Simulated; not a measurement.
# The cost of calculations on RbAuF4

RbAuF4 has 6 atoms, and is taken here as neutral and with spin multiplicity 1. A geometry optimisation at the B3LYP-D4/def2-TZVPP level (220 basis functions) needed 16 s, on 4 threads of an Intel Xeon 6975P-C (Granite Rapids). Every run below took under a minute.

Neighbour distances at the start: Rb–Au 3.64 Å, Au–F 1.92 to 2.00 Å, Rb–F 2.58 Å. Geometry optimisations, run with an electronic-structure code. Settings: core potential.
- PBE-D4 (def2-SVP, 112 functions): 4.5 s on 4 threads of an Arm Neoverse V2; energy −558.62021 hartree, dipole 12.81 D
- r²SCAN-D4 (def2-TZVPP, 220 functions): 15 s on 4 threads of an Intel Xeon 6975P-C (Granite Rapids); energy −559.38720 hartree, dipole 13.56 D
- HF (def2-SVP, 112 functions): 6.6 s on 4 threads of an Arm Neoverse V2; energy −556.02747 hartree, dipole 14.11 D
- B3LYP-D4 (def2-TZVPP, 220 functions): 16 s on 4 threads of an Intel Xeon 6975P-C (Granite Rapids); energy −559.52515 hartree, dipole 13.64 D
- PBE0-D4 (def2-TZVPP, 220 functions): 15 s on 4 threads of an Intel Xeon Platinum 8488C (Sapphire Rapids); energy −559.06863 hartree, dipole 13.59 D

No ratio to PBE-D4/def2-SVP is drawn for r²SCAN-D4/def2-TZVPP, B3LYP-D4/def2-TZVPP or PBE0-D4/def2-TZVPP, since the runs differ in hardware and settings.

The B3LYP-D4/def2-TZVPP run was launched with `dft run input.yaml --threads 4 --pin off --max-ram 10240MiB --backend cpu --events-out ev --progress --plain --runs-dir out`.

Each time is the wall time of a single run on a shared host, where other jobs can slow it. The program was a development build of December 2026, and later builds may differ in speed. Unless noted, its times include a search for a lower state from other starts. Results belong to these settings; their convergence is not shown here.
